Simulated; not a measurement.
# The cost of calculations on C6H7B

C6H7B (SMILES BC(C#C)=CC=C) has 14 atoms, and is taken here as neutral and with spin multiplicity 1. A run at the CCSD(T)/def2-SVP level (133 basis functions) needed 23 s, on 2 threads of an Intel Xeon Platinum 8488C (Sapphire Rapids). Every run below took under a minute.

Neighbour distances: C–C 1.22 to 1.44 Å, B–C 1.54 Å, C–H 1.07 to 1.10 Å, B–H 1.21 Å. Single points, run with an electronic-structure code. Hardware for each run: 2 threads of an Intel Xeon Platinum 8488C (Sapphire Rapids).

| Method | Basis | Energy (hartree) | Correlation energy (hartree) | Wall time | Notes |
| --- | --- | --- | --- | --- | --- |
| MP2 | def2-TZVPP (315 functions) | −256.98058 | −1.03330 | 11 s | 7 frozen orbitals |
| CCSD(T) | def2-SVP (133 functions) | −256.61703 | −0.95183 | 23 s | 7 frozen orbitals |

No ratio is drawn from the two times, since the runs differ in settings.

Another geometry was used too. Neighbour distances: C–C 1.20 to 1.44 Å, B–C 1.54 Å, C–H 1.05 to 1.08 Å, B–H 1.17 Å. Single point, run with an electronic-structure code. Settings: def2-SVP (133 functions); no search from other starts. r²SCAN-D4 took 1.7 s on 2 threads of an Intel Xeon Platinum 8488C (Sapphire Rapids). Result: energy −257.21659 hartree, HOMO–LUMO gap 2.81 eV.

The CCSD(T)/def2-SVP run was launched with `dft run input.yaml --threads 2 --pin off --max-ram 5220MiB --events-out events.jsonl --progress --plain --runs-dir runs`.

Each time is the wall time of a single run on a shared host, where other jobs can slow it. The program was a development build of December 2026, and later builds may differ in speed. Unless noted, its times include a search for a lower state from other starts. The results hold for the settings shown, and need not be converged.
